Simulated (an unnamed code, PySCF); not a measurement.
# SnH3: results and run times by method

SnH3 has 4 atoms, and is taken here with a charge of +1 and with spin multiplicity 1. A run at the CCSD(T)/def2-QZVPP level (172 basis functions) took 10 s in the unnamed code, on 1 thread of an Arm Neoverse V2. Every run below took under a minute.

Neighbour distances: Sn–H 1.71 Å. Single points, computed with the unnamed code. Settings: core potential.

| Method | Basis | Energy (hartree) | Correlation energy (hartree) | HOMO–LUMO gap (eV) | Wall time | Hardware | Notes |
| --- | --- | --- | --- | --- | --- | --- | --- |
| PBE | def2-TZVPP (92 functions) | −215.72170 | – | 3.07 | 1.3 s | 1 thread, AMD EPYC 7R13 (Zen 3) |  |
| r²SCAN | def2-TZVPP (92 functions) | −215.80667 | – | – | 2.3 s | 1 thread, AMD EPYC 7R13 (Zen 3) |  |
| HF | def2-TZVPP (92 functions) | −214.75520 | – | – | 0.55 s | 1 thread, AMD EPYC 7R13 (Zen 3) | unrestricted |
| B3LYP | def2-TZVPP (92 functions) | −215.81050 | – | – | 0.91 s | 1 thread, AMD EPYC 7R13 (Zen 3) |  |
| PBE0 | def2-TZVPP (92 functions) | −215.73337 | – | 5.15 | 0.85 s | 1 thread, AMD EPYC 7R13 (Zen 3) |  |
| ωB97M-V | def2-TZVPP (92 functions) | −215.67072 | – | 9.36 | 3.1 s | 1 thread, AMD EPYC 7R13 (Zen 3) |  |
| B2PLYP | def2-TZVPP (92 functions) | −215.44923 | – | – | 1.7 s | 1 thread, AMD EPYC 7R13 (Zen 3) | 9 frozen orbitals |
| RPA@PBE | def2-TZVPP (92 functions) | −214.95655 | −0.22415 | – | 1.8 s | 1 thread, AMD EPYC 7R13 (Zen 3) | 9 frozen orbitals |
| CCSD(T) | def2-TZVPP (92 functions) | −214.87709 | −0.12188 | – | 1.7 s | 1 thread, AMD EPYC 7R13 (Zen 3) | 9 frozen orbitals |
| CCSD(T) | def2-QZVPP (172 functions) | −214.88416 | −0.12684 | – | 10 s | 1 thread, Arm Neoverse V2 | 9 frozen orbitals |
| BCCD(T) | def2-TZVPP (92 functions) | −214.87710 | −0.12190 | – | 2.0 s | 1 thread, AMD EPYC 7R13 (Zen 3) | 9 frozen orbitals |
| CCSDT(Q) | def2-SVP (41 functions) | −214.84910 | −0.10448 | – | 1.3 s | 1 thread, AMD EPYC 7R13 (Zen 3) | 9 frozen orbitals |
| CCSDTQ | def2-SVP (41 functions) | −214.84911 | −0.10449 | – | 1.6 s | 1 × NVIDIA H100 + 2 threads, AMD EPYC 7R13 (Zen 3) | 9 frozen orbitals |
| full CI | def2-SVP (41 functions) | −214.84911 | – | – | 1.8 s | 1 × NVIDIA H100 + 2 threads, AMD EPYC 7R13 (Zen 3) | 9 frozen orbitals |

At the same numerical settings on the same kind of machine, B2PLYP/def2-TZVPP took about 0.56 times as long as ωB97M-V/def2-TZVPP, RPA@PBE/def2-TZVPP about 0.60 times and BCCD(T)/def2-TZVPP about 0.66 times. A ratio under one can come from fewer iterations or a quieter host. No ratio to ωB97M-V/def2-TZVPP is drawn for the other higher levels, because of different hardware or settings or possibly different loads on the hosts. A busy host probably lengthened the run of r²SCAN/def2-TZVPP.

Neighbour distances: Sn–H 1.71 Å. Single points, run with PySCF 2.14.0. Settings: SBKJC (14 functions); core potential. Hardware for each run: 1 thread of an Arm Neoverse V2.

| Method | Energy (hartree) | Correlation energy (hartree) | HOMO–LUMO gap (eV) |
| --- | --- | --- | --- |
| PBE | −4.81244 | – | 3.28 |
| r²SCAN | −4.81062 | – | 3.77 |
| PBE0 | −4.80785 | – | 5.23 |
| B2PLYP | −4.76434 | – | – |
| MP2 | −4.69531 | −0.04498 | – |
| CISD | −4.71432 | −0.06399 | – |
| CCSD(T) | −4.71715 | −0.06682 | – |
| CCSDT | −4.71757 | −0.06724 | – |

No ratio to PBE is drawn for the higher levels, because of a very short run.

The CCSD(T)/def2-QZVPP run was launched with `dft run in.yaml --threads 1 --pin off --events-out ev --progress --plain --max-ram 2393MiB`.

Times are wall-clock times, each measured once on a shared host, where other jobs can slow it. Other jobs may have used the GPU too. The times of the unnamed code are those of a development build of December 2026. Unless noted, its times include a search for a lower state from other starts. Results belong to these settings; their convergence is not shown here.
